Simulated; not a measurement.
# Ge24Si12C36 at 2 levels of theory: results, times and hardware

The system is a slab of composition Ge24Si12C36. A run at the HSE06 level (72 atoms, 1×1×1 k mesh) finished in 84 s, on one NVIDIA GB300 GPU and 8 threads of an Arm Neoverse V2. Every run below took under five minutes.

Cell: 72 atoms, edges of 19.032, 19.033 and 15.000 Å, angles of 90°, 90° and 120°. Single point with forces, populations and analysis of states, run with an electronic-structure code. Settings: plane waves to 420 eV with PAW; a 1×1×1 k mesh; no spin polarisation. HSE06 took 84 s on one NVIDIA GB300 GPU and 8 threads of an Arm Neoverse V2. Result: gap 3.07 eV, largest force 0.085 eV/Å.

Another structure of this composition, at the start: 72 atoms, edges of 19.037, 19.037 and 15.000 Å, angles of 90°, 90° and 120°. Relaxation of the atoms and part of the cell, computed with an electronic-structure code. Further output: populations. Settings: plane waves to 420 eV with PAW; a 1×1×1 k mesh; no spin polarisation. PBEsol took 13 s on one NVIDIA GB300 GPU and 8 threads of an Arm Neoverse V2. Result: gap 2.25 eV.

The HSE06 run was launched with `dft run in.yaml --threads 8 --pin off --max-ram 118750MiB --runs-dir r --events-out ev --progress --plain --backend cuda --devices 0,`.

Times are wall-clock times, each measured once on a host shared with other jobs, which makes it rough. Other jobs may have used the GPU too. The times of the program are those of a development build of December 2026. Gaps lie between the cell's highest filled and lowest empty level on the k mesh. Results belong to these settings; their convergence is not shown here.
